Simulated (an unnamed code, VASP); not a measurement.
# The cost of calculations on LuAlP2

The system is a crystal of composition LuAlP2. A run at the HSE06 level (4 atoms, 4×4×2 k mesh) needed 25 min in VASP, with 1 MPI rank on an Intel Xeon.

Cell: 4 atoms, space group P4/mmm, edges of 3.755, 3.755 and 5.432 Å, angles of 90°, 19.15 Å³ per atom. Single points with forces and stress, run with VASP 6.6.1. Settings: no spin polarisation. Each run used 1 MPI rank on an Intel Xeon.
- PBE (plane waves to 600 eV with PAW (Al, Lu, P); 6×6×4 mesh): 63 s; no gap, pressure 1.0 GPa
- r²SCAN (plane waves to 660 eV with PAW (Al, Lu, P); 6×6×4 mesh): 3.3 min; no gap, pressure 0.3 GPa
- HSE06 (plane waves to 520 eV with PAW (Al, Lu, P); 4×4×2 mesh): 25 min; no gap, pressure 1.0 GPa

No ratio to PBE is drawn for r²SCAN or HSE06, since the runs differ in settings. The times of r²SCAN and HSE06 include a first step with PBE, which took 56 s and 14 s.

Starting cell: 4 atoms, space group P4/mmm, edges of 3.764, 3.764 and 5.458 Å, angles of 90°, 19.34 Å³ per atom. Relaxation of cell and atoms, run with the unnamed code. Settings: plane waves to 500 eV with PAW; a 6×6×4 k mesh; no spin polarisation; r²SCAN. Result: relaxed volume 19.15 Å³/atom, no gap.

Each step of the HSE06 run was launched with `mpirun -np 1 vasp_std > vasp.out`.

Times are wall-clock times, each measured once on a host shared with other jobs, which makes it rough. The 4×4×2 mesh is coarse, and a denser one would cost more. Results belong to these settings; their convergence is not shown here.
